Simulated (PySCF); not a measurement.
# CH8BPS at 2 levels of theory: results, times and hardware

CH8BPS (SMILES CS[BH2-][PH3+]) has 12 atoms, and is taken here as neutral and with spin multiplicity 1. An NMR calculation at the PBE0/pcSseg-1 level (122 basis functions) took 11 s in PySCF, on 1 thread of an Intel Xeon 6975P-C (Granite Rapids). Every run below took under a minute.

Neighbour distances include: C–S 1.82 Å, B–S 1.92 Å, B–P 1.93 Å, P–H 1.38 to 1.41 Å. NMR calculations with field gradients, run with PySCF 2.14.0 (with in-house routines). Settings: density fitting. Each one ran with 1 thread of an Intel Xeon 6975P-C (Granite Rapids).
- OPBE (IGLO-III, 238 functions; also a triplet excitation): 33 s; mean C shielding 164.5 ppm, mean H shielding 28.68 ppm, HOMO–LUMO gap 4.75 eV
- PBE0 (pcSseg-1, 122 functions; also fields on a grid): 11 s; mean C shielding 165.1 ppm, mean H shielding 29.01 ppm, HOMO–LUMO gap 6.66 eV

No ratio is drawn from the two times, since the runs differ in settings.

Each time is the wall time of a single run on a shared host, where other jobs can slow it. Results belong to these settings; their convergence is not shown here.
